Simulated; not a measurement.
# The cost of calculations on CH6BeInN

CH6BeInN has 10 atoms, and is taken here as neutral and with spin multiplicity 1. A run at the CCSD(T)/def2-SVP level (93 basis functions) needed 23 s, on 2 threads of an Intel Xeon at 2.5 GHz (Skylake/Cascade Lake). Every run below took under a minute.

Neighbour distances include: In–N 2.39 Å, Be–In 2.75 Å, Be–N 1.66 Å, Be–C 1.80 Å. Single points, computed with an electronic-structure code. Settings: core potential. Hardware for each run: 2 threads of an Intel Xeon at 2.5 GHz (Skylake/Cascade Lake).

| Method | Basis | Energy (hartree) | Correlation energy (hartree) | HOMO–LUMO gap (eV) | Dipole (D) | Wall time | Notes |
| --- | --- | --- | --- | --- | --- | --- | --- |
| PBE0 | def2-TZVPD (206 functions) | −301.29281 | – | 4.82 | 4.13 | 21 s | also forces |
| MP2 | def2-TZVPP (215 functions) | −300.51060 | −0.77209 | – | – | 19 s | 6 frozen orbitals |
| CCSD(T) | def2-SVP (93 functions) | −300.10946 | −0.50663 | – | – | 23 s | 6 frozen orbitals |

No ratio to PBE0/def2-TZVPD is drawn for MP2/def2-TZVPP or CCSD(T)/def2-SVP, since the runs differ in settings.

Another geometry was used too. Neighbour distances include: In–N 2.27 Å, Be–In 2.79 Å, Be–N 1.72 Å, Be–C 1.80 Å. Single point, computed with an electronic-structure code. Settings: def2-SVP (93 functions); no search from other starts; core potential. r²SCAN-D4 took 3.6 s on 2 threads of an Intel Xeon at 2.5 GHz (Skylake/Cascade Lake). Result: energy −301.29533 hartree.

The CCSD(T)/def2-SVP run was launched with `dft run input.yaml --threads 2 --pin off --max-ram 4350MiB --events-out events.jsonl --progress --plain --runs-dir runs`.

Each time is the wall time of a single run on a shared host, where other jobs can slow it. The times of the program are those of a development build of December 2026. Unless noted, its times include a search for a lower state from other starts. The results hold for the settings shown, and need not be converged.
